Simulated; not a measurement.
Timings for MnO4: PBE, B3LYP and more

MnO4 (SMILES [O]=[Mn](=[O])(=[O])[O-]) has 5 atoms, and is taken here with a charge of −1 and with spin multiplicity 1. A geometry optimisation at the B3LYP-D4/def2-TZVPPD level (227 basis functions) took 2.2 min, on 4 threads of an AMD EPYC (Zen 3). Every run below took under five minutes.

Neighbour distances at the start: Mn–O 1.61 Å. Geometry optimisations, computed with an electronic-structure code.

Method     Basis                        Energy (hartree)  Wall time  Hardware
PBE-D4     def2-SVPD (126 functions)    −1451.16908       20 s       2 threads, Intel Xeon at 2.5 GHz (Skylake/Cascade Lake)
r²SCAN-D4  def2-TZVPPD (227 functions)  −1451.99352       87 s       4 threads, AMD EPYC (Zen 3)
HF         def2-SVPD (126 functions)    −1448.38388       96 s       2 threads, Intel Xeon at 2.5 GHz (Skylake/Cascade Lake)
B3LYP-D4   def2-TZVPPD (227 functions)  −1452.11384       2.2 min    4 threads, AMD EPYC (Zen 3)
PBE0-D4    def2-TZVPPD (227 functions)  −1451.51636       2.1 min    4 threads, AMD EPYC (Zen 3)

No ratio to PBE-D4/def2-SVPD is drawn for r²SCAN-D4/def2-TZVPPD, B3LYP-D4/def2-TZVPPD or PBE0-D4/def2-TZVPPD, since the runs differ in hardware and settings.

The B3LYP-D4/def2-TZVPPD run was launched with:
    dft run input.yaml --threads 4 --pin off --max-ram 10240MiB --backend cpu --events-out ev --progress --plain --runs-dir out

Times are wall-clock times, each measured once on a host shared with other jobs, which makes it rough. The program was a development build of December 2026, and later builds may differ in speed. Unless noted, its times include a search for a lower state from other starts. The results hold for the settings shown, and need not be converged.
